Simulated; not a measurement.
# CCaN at 2 levels of theory: results, times and hardware

CCaN has 3 atoms, and is taken here with a charge of −1 and with spin multiplicity 3, which need not be its ground state. A run at the CCSD(T)/def2-TZVPPD level (110 basis functions) took 25 s, on 1 thread of an Arm Neoverse V1. Every run below took under a minute.

Neighbour distances: Ca–C 2.42 Å, C–N 1.16 Å. Single points, run with an electronic-structure code. Settings: unrestricted. Each one ran with 1 thread of an Arm Neoverse V1.
- PBE0 (def2-TZVPD, 110 functions; also forces): 15 s; energy −770.18063 hartree
- CCSD(T) (def2-TZVPPD, 110 functions; 7 frozen orbitals): 25 s; energy −769.69786 hartree, correlation energy −0.56535 hartree

No ratio is drawn from the two times, since the runs differ in settings. The highest filled level lies above zero in at least one run, where the extra charge is then held only by the finite basis.

The CCSD(T)/def2-TZVPPD run was launched with `dft run input.yaml --threads 1 --pin off --max-ram 2610MiB --events-out events.jsonl --progress --plain --runs-dir runs`.

Times are wall-clock times, each measured once on a host shared with other jobs, which makes it rough. The times of the program are those of a development build of December 2026. Unless noted, its times include a search for a lower state from other starts. Results belong to these settings; their convergence is not shown here.
